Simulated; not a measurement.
AlNH3O: results and run times by method

AlNH3O has 6 atoms, and is taken here with a charge of −1 and with spin multiplicity 1. A run at the CCSD(T)/def2-TZVPP level (146 basis functions) needed 29 s, on 1 thread of an Arm Neoverse V1.

Neighbour distances: Al–O 1.80 Å, Al–N 1.85 Å, O–H 0.96 Å, N–H 1.02 Å. Single points, run with an electronic-structure code. Settings: def2-TZVPP (146 functions). Hardware for each run: 1 thread of an Arm Neoverse V1.

Method   Energy (hartree)  Correlation energy (hartree)  Wall time  Notes
PBE      −374.08090        –                             2.5 s
SVWN5    −372.32687        –                             1.4 s
r²SCAN   −374.26704        –                             5.1 s
HF       −373.10289        –                             1.4 s
B3LYP    −374.39198        –                             3.3 s
PBE0-D4  −374.10478        –                             3.3 s
ωB97M-V  −374.30192        –                             10 s
MP2      −373.65536        −0.55247                      2.5 s      7 frozen orbitals
CCSD(T)  −373.69474        −0.59185                      29 s       7 frozen orbitals

On like hardware and at like settings, r²SCAN took about 2.1 times as long as PBE, ωB97M-V about 4.2 times and MP2 about as long. No ratio to PBE is drawn for PBE0-D4 or CCSD(T), since the runs differ in settings. MP2 gives 93 % of the correlation energy of CCSD(T).

The CCSD(T) run was launched with:
    dft run job.yaml --threads 1 --pin off --max-ram 3480MiB --events-out events.jsonl --progress --plain --runs-dir runs

Times are wall-clock times, each measured once on a shared host, where other jobs can slow it. The times of the program are those of a development build of December 2026. Unless noted, its times include a search for a lower state from other starts. Results belong to these settings; their convergence is not shown here.
